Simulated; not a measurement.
# W18AgSe36: results and run times by method

The system is a supercell of composition W18AgSe36 with a charge of +1 per cell. A run at the HSE06 level (55 atoms, 1×1×1 shifted k mesh) needed 37 s, on one NVIDIA H100 GPU and 2 threads of an AMD EPYC 7R13 (Zen 3), building on an earlier run. Every run below took under a minute.

Cell: 55 atoms, edges of 9.750, 9.750 and 12.826 Å, angles of 90°, 90° and 120°, 19.20 Å³ per atom. Single points with forces, computed with an electronic-structure code. Settings: a 1×1×1 shifted k mesh; no spin polarisation. Each run used one NVIDIA H100 GPU and 2 threads of an AMD EPYC 7R13 (Zen 3).

| Method | Basis | Gap (eV) | Largest force (eV/Å) | Wall time | Notes |
| --- | --- | --- | --- | --- | --- |
| LDA | PAW (an earlier set), 420 eV | 1.42 | 0.523 | 3.6 s |  |
| PBE | PAW (an earlier set), 550 eV | 1.47 | 0.006 | 4.6 s |  |
| r²SCAN | PAW (an earlier set), 500 eV | 1.64 | 0.425 | 5.3 s |  |
| HSE06 | PAW (an earlier set), 420 eV | – | 0.577 | 37 s | started from an earlier run; also populations and analysis of states |

No ratio to PBE is drawn for r²SCAN or HSE06, since the runs differ in settings. At one k point in this cell, the results of HSE06 may be off.

Each time is the wall time of a single run on a host shared with other jobs, which makes it rough. Other jobs may have used the GPU too. The program was a development build of December 2026, and later builds may differ in speed. Gaps lie between the cell's highest filled and lowest empty level on the k mesh. The 1×1×1 mesh is coarse, and a denser one would cost more. The results hold for the settings shown, and need not be converged.
